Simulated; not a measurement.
# The cost of calculations on C2H8S2Si

C2H8S2Si has 13 atoms, and is taken here with a charge of +1 and with spin multiplicity 2. A run at the CCSD(T)/def2-TZVPP level (300 basis functions) finished in 18 s, on one NVIDIA H100 GPU and 2 threads of an AMD EPYC 7R13 (Zen 3). Every run below took under a minute.

Neighbour distances include: S–S 2.06 Å, Si–S 2.15 Å, C–S 1.80 Å, Si–C 1.86 Å. Single points, run with an electronic-structure code. Settings: unrestricted. Each run used one NVIDIA H100 GPU and 2 threads of an AMD EPYC 7R13 (Zen 3).

| Method | Basis | Energy (hartree) | Correlation energy (hartree) | Wall time | Notes |
| --- | --- | --- | --- | --- | --- |
| PBE-D4 | def2-TZVPP (300 functions) | −1166.10157 | – | 7.0 s |  |
| r²SCAN-D4 | def2-TZVPP (300 functions) | −1166.56903 | – | 9.5 s |  |
| B3LYP-D4 | def2-TZVPP (300 functions) | −1166.77417 | – | 7.5 s |  |
| PBE0-D4 | def2-TZVPP (300 functions) | −1166.20453 | – | 8.0 s |  |
| ωB97M-V | def2-TZVPP (300 functions) | −1166.56945 | – | 10 s |  |
| B2PLYP | def2-TZVPP (300 functions) | −1166.23582 | – | 8.5 s | 17 frozen orbitals |
| MP2 | def2-QZVPP (564 functions) | −1165.09838 | −0.85814 | 11 s | 17 frozen orbitals |
| CCSD(T) | def2-TZVPP (300 functions) | −1165.11662 | −0.91218 | 18 s | 17 frozen orbitals |

No ratio to PBE-D4/def2-TZVPP is drawn for the higher levels, because of different settings or searches for a lower state.

The CCSD(T)/def2-TZVPP run was launched with `dft run in.yaml --threads 2 --pin off --events-out ev --progress --plain --max-ram 32768MiB --backend cuda --devices 0, --max-vram 18GiB`.

Times are wall-clock times, each measured once on a host shared with other jobs, which makes it rough. Other jobs may have used the GPU too. The times of the program are those of a development build of December 2026. Unless noted, its times include a search for a lower state from other starts. Results belong to these settings; their convergence is not shown here.
